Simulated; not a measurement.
# Timings for CH2CuLiOSi: MP2 and CCSD(T)

CH2CuLiOSi has 7 atoms, and is taken here as neutral and with spin multiplicity 1. A run at the CCSD(T)/def2-SVP level (96 basis functions) needed 46 s, on 1 thread of an Intel Xeon at 2.5 GHz (Skylake/Cascade Lake).

Neighbour distances include: Cu–Si 2.86 Å, Cu–C 1.87 Å, Li–Cu 2.89 Å, Si–O 1.59 Å. Single points, computed with an electronic-structure code. Each one ran with 1 thread of an Intel Xeon at 2.5 GHz (Skylake/Cascade Lake).

| Method | Basis | Energy (hartree) | Correlation energy (hartree) | Wall time | Notes |
| --- | --- | --- | --- | --- | --- |
| MP2 | def2-TZVPP (215 functions) | −2050.72389 | −1.44747 | 32 s | 12 frozen orbitals |
| CCSD(T) | def2-SVP (96 functions) | −2049.62381 | −0.83500 | 46 s | 12 frozen orbitals |

No ratio is drawn from the two times, since the runs differ in settings.

The CCSD(T)/def2-SVP run was launched with `dft run input.yaml --threads 1 --pin off --max-ram 2610MiB --events-out events.jsonl --progress --plain --runs-dir runs`.

Times are wall-clock times, each measured once on a shared host, where other jobs can slow it. The program was a development build of December 2026, and later builds may differ in speed. Unless noted, its times include a search for a lower state from other starts. The results hold for the settings shown, and need not be converged.
